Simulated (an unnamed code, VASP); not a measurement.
# Na2MgAlF7: results and run times by method

The system is a periodic cell of composition Na2MgAlF7. A run at the HSE06 level (22 atoms, 2×2×2 k mesh) finished in 75 s in the unnamed code, on 6 threads of an AMD EPYC 9R45 (Zen 5).

Cell: 22 atoms, edges of 7.113 Å, angles of 90.9°, 118.2° and 120.8°, 11.64 Å³ per atom. Single points with forces, stress, DOS, Bader charges, populations and fields on a grid, computed with the unnamed code. Settings: no spin polarisation. Each one ran with 6 threads of an AMD EPYC 9R45 (Zen 5).

| Method | Basis | k mesh | Gap (eV) | Pressure (GPa) | Largest force (eV/Å) | Wall time | Notes |
| --- | --- | --- | --- | --- | --- | --- | --- |
| r²SCAN | PAW (an earlier set), 500 eV | 4×4×4 | 7.82 | 0.0 | 0.002 | 45 s | also bands on a path |
| HSE06 | PAW (an earlier set), 420 eV | 2×2×2 | 9.21 | 1.0 | 0.054 | 75 s | also bands on a path |
| PBE0 | PAW (an earlier set), 420 eV | 2×2×2 | 9.98 | 1.0 | 0.057 | 37 s |  |

No ratio to r²SCAN is drawn for HSE06 or PBE0, since the runs differ in settings.

The cell is the same as above. Single point with forces, stress and fields on a grid, run with VASP 6.6.1. Settings: plane waves to 520 eV with PAW (Al, F, Mg, Na_pv); a 2×2×2 k mesh; no spin polarisation. PBE0 (PRECFOCK = Fast) result: gap 9.97 eV, pressure 0.8 GPa, largest force 0.044 eV/Å.

Starting cell: 22 atoms, edges of 7.109 Å, angles of 91°, 118.4° and 120.5°, 11.64 Å³ per atom. Relaxation of cell and atoms, run with the unnamed code. Settings: plane waves to 500 eV with PAW (an earlier set); a 4×4×4 k mesh; no spin polarisation. r²SCAN took 42 s on 6 threads of an AMD EPYC 9R45 (Zen 5). Result: relaxed volume 11.64 Å³/atom, gap 7.82 eV.

The HSE06 run was launched with `dft run input.yaml --threads 6 --pin off --max-ram 14336MiB --backend cpu --events-out ev --progress --plain --runs-dir out`.

Each time is the wall time of a single run on a host shared with other jobs, which makes it rough. The times of the unnamed code are those of a development build of December 2026. Gaps are read on the k mesh, which can miss the band edges. The results hold for the settings shown, and need not be converged.
